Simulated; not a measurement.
# Timings for C2H4O2: PBE, CCSD(T) and more

C2H4O2 has 8 atoms, and is taken here with a charge of +1 and with spin multiplicity 2. A run at the CCSD(T)/def2-TZVPP level (180 basis functions) finished in 2.6 min, on 2 threads of an Arm Neoverse N1.

Neighbour distances: C–O 1.42 Å, C–H 1.10 Å. Single points, run with an electronic-structure code. Settings: unrestricted. Each run used 2 threads of an Arm Neoverse N1.

| Method | Basis | Energy (hartree) | Correlation energy (hartree) | Wall time | Notes |
| --- | --- | --- | --- | --- | --- |
| PBE-D4 | def2-TZVPP (180 functions) | −228.50291 | – | 5.0 s |  |
| r²SCAN-D4 | def2-TZVPP (180 functions) | −228.63100 | – | 11 s |  |
| B3LYP-D4 | def2-TZVPP (180 functions) | −228.74855 | – | 7.0 s |  |
| PBE0-D4 | def2-TZVPP (180 functions) | −228.49310 | – | 6.5 s |  |
| ωB97M-V | def2-TZVPP (180 functions) | −228.65738 | – | 19 s |  |
| B2PLYP | def2-TZVPP (180 functions) | −228.57201 | – | 20 s | 4 frozen orbitals |
| MP2 | def2-QZVPP (348 functions) | −228.28466 | −0.79510 | 2.5 min | 4 frozen orbitals |
| CCSD(T) | def2-TZVPP (180 functions) | −228.30354 | −0.82411 | 2.6 min | 4 frozen orbitals |

No ratio to PBE-D4/def2-TZVPP is drawn for the higher levels, because of different settings or searches for a lower state. The T1 diagnostic reaches 0.087, so coupled cluster is less dependable here than usual.

The CCSD(T)/def2-TZVPP run was launched with `dft run in.yaml --threads 2 --pin off --events-out ev --progress --plain --max-ram 4352MiB`.

Times are wall-clock times, each measured once on a host shared with other jobs, which makes it rough. The program was a development build of December 2026, and later builds may differ in speed. Unless noted, its times include a search for a lower state from other starts. The results hold for the settings shown, and need not be converged.
